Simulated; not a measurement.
# What PBE and HSE06 cost for YSeF

The system is a crystal of composition YSeF. A run at the HSE06 level (3 atoms, 6×6×6 k mesh) finished in 17 min, on 1 thread of an Arm Neoverse V1.

Cell: 3 atoms, space group R3m, edges of 5.064 Å, angles of 46.5°, 20.76 Å³ per atom. Single points, computed with an electronic-structure code. Settings: plane waves to 420 eV with PAW; a 6×6×6 k mesh; no spin polarisation. Hardware for each run: 1 thread of an Arm Neoverse V1.

| Method | Gap (eV) | Pressure (GPa) | Largest force (eV/Å) | Wall time | Notes |
| --- | --- | --- | --- | --- | --- |
| LDA | 2.61 | −3.9 | 0.192 | 38 s | also forces, stress, bands on a path, DOS, Bader charges, populations and fields on a grid |
| PBE-D3(BJ) | 2.77 | – | – | 6.7 s | started from an earlier run; also analysis of states |
| HSE06 | 3.78 | 0.8 | 0.104 | 17 min | also forces, stress, bands on a path, DOS, populations and fields on a grid |

No ratio to PBE-D3(BJ) is drawn for HSE06, since the runs differ in settings. From PBE-D3(BJ) to HSE06 the gap goes from 2.77 to 3.78 eV.

The HSE06 run was launched with `dft run input.yaml --threads 1 --pin off --max-ram 2560MiB --backend cpu --events-out ev --progress --plain --runs-dir out`.

Each time is the wall time of a single run on a shared host, where other jobs can slow it. The times of the program are those of a development build of December 2026. Gaps are read on the k mesh, which can miss the band edges. The results hold for the settings shown, and need not be converged.
